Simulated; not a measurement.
# The cost of calculations on Ca2AgSi3

The system is a crystal of composition Ca2AgSi3. A run at the r²SCAN level (12 atoms, 12×12×2 k mesh) needed 1.8 min, on 1 thread of an Arm Neoverse V1. Every run below took under five minutes.

Cell: 12 atoms, space group P6_3/mmc, edges of 4.158, 4.158 and 17.798 Å, angles of 90°, 90° and 120°, 22.20 Å³ per atom. Single points with forces and stress, run with an electronic-structure code. Settings: no spin polarisation. Hardware for each run: 1 thread of an Arm Neoverse V1.
- PBE (plane waves to 420 eV with PAW; 6×6×2 mesh): 18 s; no gap, pressure 0.3 GPa, largest force 0.169 eV/Å
- r²SCAN (plane waves to 500 eV with PAW; 12×12×2 mesh): 1.8 min; no gap, pressure −0.9 GPa, largest force 0.095 eV/Å

No ratio is drawn from the two times, since the runs differ in settings.

The r²SCAN run was launched with `dft run input.yaml --threads 1 --pin off --max-ram 2560MiB --backend cpu --events-out ev --progress --plain --runs-dir out`.

Times are wall-clock times, each measured once on a host shared with other jobs, which makes it rough. The times of the program are those of a development build of December 2026. Results belong to these settings; their convergence is not shown here.
